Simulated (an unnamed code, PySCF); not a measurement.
# The cost of calculations on CH3F3OSn

CH3F3OSn (SMILES FC(F)(F)[O][SnH3]) has 9 atoms, and is taken here as neutral and with spin multiplicity 1. A run at the CCSD(T)/def2-TZVPP level (247 basis functions) finished in 6.6 min in the unnamed code, on 4 threads of an Arm Neoverse V1.

Neighbour distances: Sn–O 2.01 Å, C–F 1.33 to 1.36 Å, C–O 1.31 Å, Sn–H 1.69 to 1.70 Å. Single points, run with the unnamed code. Settings: core potential. Each one ran with 4 threads of an Arm Neoverse V1.

| Method | Basis | Energy (hartree) | Correlation energy (hartree) | HOMO–LUMO gap (eV) | Dipole (D) | Wall time | Notes |
| --- | --- | --- | --- | --- | --- | --- | --- |
| BLYP-D4 | def2-TZVPP (247 functions) | −629.07083 | – | 5.87 | – | 2.5 s |  |
| revPBE-D4 | def2-TZVPP (247 functions) | −629.08564 | – | 5.93 | – | 2.2 s |  |
| B97M-V | def2-TZVPP (247 functions) | −629.04240 | – | 6.58 | – | 8.0 s |  |
| r²SCAN-D4 | def2-TZVPP (247 functions) | −629.07119 | – | 6.66 | 3.95 | 5.5 s | also forces |
| HSE06-D4 | def2-TZVPP (247 functions) | −628.74813 | – | 7.55 | – | 3.9 s |  |
| LC-ωPBE | def2-TZVPP (247 functions) | −628.97720 | – | 13.08 | – | 2.9 s |  |
| PBE0-D4 | def2-TZVPP (247 functions) | −628.76740 | – | 8.31 | – | 3.5 s |  |
| PBE-QIDH | def2-TZVPP (247 functions) | −628.51595 | – | – | – | 7.0 s | 9 frozen orbitals |
| MP2 | def2-QZVPP (457 functions) | −628.14836 | −1.77726 | – | – | 22 s | 9 frozen orbitals |
| RPA@PBE | def2-TZVPP (247 functions) | −628.44552 | −2.18628 | – | – | 7.0 s | 9 frozen orbitals |
| CCSD(T) | def2-TZVPP (247 functions) | −627.86971 | −1.51890 | – | – | 6.6 min | 9 frozen orbitals |

With matching settings and hardware, PBE-QIDH/def2-TZVPP took about 2.8 times as long as BLYP-D4/def2-TZVPP, RPA@PBE/def2-TZVPP about 2.8 times and CCSD(T)/def2-TZVPP about 160 times. No ratio to BLYP-D4/def2-TZVPP is drawn for r²SCAN-D4/def2-TZVPP or MP2/def2-QZVPP, since the runs differ in settings.

Neighbour distances: Sn–O 2.01 Å, C–F 1.33 to 1.36 Å, C–O 1.31 Å, Sn–H 1.69 to 1.70 Å. Single points, run with PySCF 2.14.0. Settings: def2-SVP (111 functions); core potential. Each run used 1 thread of an Intel Xeon at 2.7 GHz.

| Method | Energy (hartree) | Correlation energy (hartree) | HOMO–LUMO gap (eV) | Dipole (D) | Notes |
| --- | --- | --- | --- | --- | --- |
| TPSS | −628.59811 | – | 6.22 | 3.81 | also forces |
| HF | −625.82773 | – | 14.97 | 4.52 | also forces |
| PBE0 | −628.25233 | – | 8.43 | 4.10 | also forces |
| CCSD(T) | −626.85503 | −1.02730 | – | – | 9 frozen orbitals |

The CCSD(T)/def2-TZVPP run was launched with `dft run in.yaml --threads 4 --pin off --events-out ev --progress --plain --max-ram 10444MiB`.

Each time is the wall time of a single run on a host shared with other jobs, which makes it rough. The unnamed code was a development build of December 2026, and later builds may differ in speed. Unless noted, its times include a search for a lower state from other starts. The results hold for the settings shown, and need not be converged.
